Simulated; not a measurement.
Timings for Al2As2: PBE, PBE0 and more

Al2As2 has 4 atoms, and is taken here with a charge of +1 and with spin multiplicity 2. A run at the PBE0-D4/def2-TZVP level (170 basis functions) finished in 6.0 s, on 4 threads of an Intel Xeon Platinum 8259CL (Cascade Lake). Every run below took under ten seconds.

Neighbour distances: Al–As 2.40 Å, Al–Al 2.57 Å. Single points, run with an electronic-structure code. Settings: def2-TZVP (170 functions); unrestricted; no search from other starts. Hardware for each run: 4 threads of an Intel Xeon Platinum 8259CL (Cascade Lake).

Method     Energy (hartree)  Wall time  Notes
PBE-D4     −4955.45872       3.2 s      started from an earlier run
r²SCAN-D4  −4956.31040       6.0 s      started from an earlier run
PBE0-D4    −4955.61661       6.0 s

No ratio to PBE-D4 is drawn for r²SCAN-D4 or PBE0-D4, because of different settings or a start from an earlier run.

The PBE0-D4 run was launched with:
    dft run in.yaml --threads 4 --pin off --events-out ev --progress --plain --max-ram 4787MiB

Each time is the wall time of a single run on a host shared with other jobs, which makes it rough. The times of the program are those of a development build of December 2026. The results hold for the settings shown, and need not be converged.
